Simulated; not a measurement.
What PBE and HSE06 cost for NbTlO3

The system is a crystal of composition NbTlO3. A run at the HSE06 level (5 atoms, 4×4×4 k mesh) took 86 s, on 4 threads of an Intel Xeon at 2.5 GHz (Skylake/Cascade Lake). Every run below took under five minutes.

Cell: 5 atoms, space group Pm-3m, edges of 4.052 Å, angles of 90°, 13.30 Å³ per atom. Single points with forces and stress, run with an electronic-structure code. Settings: no spin polarisation.

Method  Basis        k mesh  Gap (eV)  Pressure (GPa)  Wall time  Hardware                                                 Notes
PBE     PAW, 420 eV  6×6×6   0.11      4.1             3.9 s      4 threads, Intel Xeon at 2.5 GHz (Skylake/Cascade Lake)  also bands on a path
r²SCAN  PAW, 500 eV  4×4×4   0.29      0.1             1.3 s      4 threads, Arm Neoverse V1
HSE06   PAW, 420 eV  4×4×4   0.74      −2.1            86 s       4 threads, Intel Xeon at 2.5 GHz (Skylake/Cascade Lake)  also bands on a path
PBE0    PAW, 420 eV  4×4×4   1.44      −2.2            65 s       4 threads, Intel Xeon at 2.5 GHz (Skylake/Cascade Lake)  also bands on a path

No ratio to PBE is drawn for r²SCAN, HSE06 or PBE0, since the runs differ in hardware or settings.

Starting cell: 5 atoms, space group Pm-3m, edges of 4.082 Å, angles of 90°, 13.60 Å³ per atom. Relaxations of cell and atoms, run with an electronic-structure code. Settings: a 6×6×6 k mesh; no spin polarisation. Each run used 4 threads of an Intel Xeon at 2.5 GHz (Skylake/Cascade Lake).

Method  Basis        Relaxed volume (Å³/atom)  Gap (eV)  Wall time  Notes
PBEsol  PAW, 420 eV  13.14                     0.05      12 s
r²SCAN  PAW, 500 eV  13.30                     0.31      19 s       also fields on a grid

No ratio is drawn from the two times, since the runs differ in settings.

The HSE06 run was launched with:
    dft run input.yaml --threads 4 --pin off --max-ram 5529MiB --backend cpu --events-out ev --progress --plain --runs-dir out

Times are wall-clock times, each measured once on a host shared with other jobs, which makes it rough. The program was a development build of December 2026, and later builds may differ in speed. Gaps are read on the k mesh, which can miss the band edges. The results hold for the settings shown, and need not be converged.
